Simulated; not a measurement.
# The cost of calculations on Ga7As

The system is a crystal of composition Ga7As. A run at the r²SCAN level (8 atoms, 8×6×4 k mesh) finished in 3.1 min, on 1 thread of an Arm Neoverse V2.

Cell: 8 atoms, space group Pm, edges of 4.433, 5.042 and 7.448 Å, angles of 90°, 90.4° and 90°, 20.81 Å³ per atom. Single points with forces and stress, run with an electronic-structure code. Settings: no spin polarisation. Each run used 1 thread of an Arm Neoverse V2.
- PBE (plane waves to 420 eV with PAW; 6×4×4 mesh): 50 s; no gap, pressure 0.2 GPa, largest force 0.195 eV/Å
- r²SCAN (plane waves to 500 eV with PAW; 8×6×4 mesh): 3.1 min; no gap, pressure −2.8 GPa, largest force 0.086 eV/Å

No ratio is drawn from the two times, since the runs differ in settings.

The r²SCAN run was launched with `dft run input.yaml --threads 1 --pin off --max-ram 2560MiB --backend cpu --events-out ev --progress --plain --runs-dir out`.

Each time is the wall time of a single run on a shared host, where other jobs can slow it. The times of the program are those of a development build of December 2026. The results hold for the settings shown, and need not be converged.
